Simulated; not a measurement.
# How long does PBE0 take for Mg4Se5?

Mg4Se5 has 9 atoms, and is taken here as neutral and with spin multiplicity 3, which need not be its ground state. A run at the PBE0-D4/def2-SVP level (232 basis functions) took 27 s, on 4 threads of an Intel Xeon at 2.6 GHz. Every run below took under a minute.

Neighbour distances: Se–Se 2.45 to 2.96 Å, Mg–Se 2.52 to 2.87 Å, Mg–Mg 2.80 to 3.52 Å. Single points, computed with an electronic-structure code. Settings: def2-SVP (232 functions); unrestricted; no search from other starts. Each one ran with 4 threads of an Intel Xeon at 2.6 GHz.

| Method | Energy (hartree) | Wall time | Notes |
| --- | --- | --- | --- |
| PBE-D4 | −12804.39098 | 12 s | started from an earlier run |
| r²SCAN-D4 | −12806.54521 | 27 s | started from an earlier run |
| PBE0-D4 | −12804.83644 | 27 s |  |

No ratio to PBE-D4 is drawn for r²SCAN-D4 or PBE0-D4, because of different settings or a start from an earlier run.

The PBE0-D4 run was launched with `dft run in.yaml --threads 4 --pin off --events-out ev --progress --plain --max-ram 6963MiB`.

Each time is the wall time of a single run on a host shared with other jobs, which makes it rough. The program was a development build of December 2026, and later builds may differ in speed. The results hold for the settings shown, and need not be converged.
